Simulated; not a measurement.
# The cost of calculations on Ti3Pb2O2

The system is a crystal of composition Ti3Pb2O2. A run at the r²SCAN level (7 atoms, 12×12×4 k mesh) finished in 20 s, on 1 thread of an AMD EPYC 9R45 (Zen 5). Every run below took under a minute.

Cell: 7 atoms, space group P-3m1, edges of 3.176, 3.176 and 13.453 Å, angles of 90°, 90° and 120°, 16.79 Å³ per atom. Single points with forces and stress, run with an electronic-structure code. Settings: no spin polarisation. Each one ran with 1 thread of an AMD EPYC 9R45 (Zen 5).
- PBE (plane waves to 420 eV with PAW; 6×6×2 mesh): 2.2 s; no gap, pressure −0.2 GPa, largest force 0.148 eV/Å
- r²SCAN (plane waves to 500 eV with PAW; 12×12×4 mesh): 20 s; no gap, pressure −2.4 GPa, largest force 0.217 eV/Å

No ratio is drawn from the two times, since the runs differ in settings.

The r²SCAN run was launched with `dft run input.yaml --threads 1 --pin off --max-ram 2560MiB --backend cpu --events-out ev --progress --plain --runs-dir out`.

Each time is the wall time of a single run on a host shared with other jobs, which makes it rough. The program was a development build of December 2026, and later builds may differ in speed. The results hold for the settings shown, and need not be converged.
